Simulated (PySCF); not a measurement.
# How long does B3LYP take for EuN16?

EuN16 has 17 atoms, and is taken here with a charge of +3 and with spin multiplicity 1. A run at the B3LYP level (257 basis functions) finished in 59 s in PySCF, on 4 threads of an AMD EPYC 7R43 (Zen 3), building on an earlier run. Every run below took under five minutes.

Neighbour distances: Eu–N 2.62 Å, N–N 1.10 Å. Single points with forces, computed with PySCF 2.14.0. Settings: Eu lcecp-1-SVP with ECP52, N def2-SVP (257 functions); density fitting; 6 f electrons in the core, outside the multiplicity; started from an earlier run. Each one ran with 4 threads of an AMD EPYC 7R43 (Zen 3).
- revPBE: 52 s; energy −909.64623 hartree, HOMO–LUMO gap 5.59 eV
- r²SCAN: 78 s; energy −909.32715 hartree, HOMO–LUMO gap 6.17 eV
- HF: 35 s; energy −904.72079 hartree, HOMO–LUMO gap 16.51 eV
- B3LYP: 59 s; energy −909.80096 hartree, HOMO–LUMO gap 7.83 eV

No ratio to revPBE is drawn for r²SCAN or B3LYP, because of a start from an earlier run.

The B3LYP run was launched with `OMP_NUM_THREADS=4 python run.py`.

Each time is the wall time of a single run on a host shared with other jobs, which makes it rough. The results hold for the settings shown, and need not be converged.
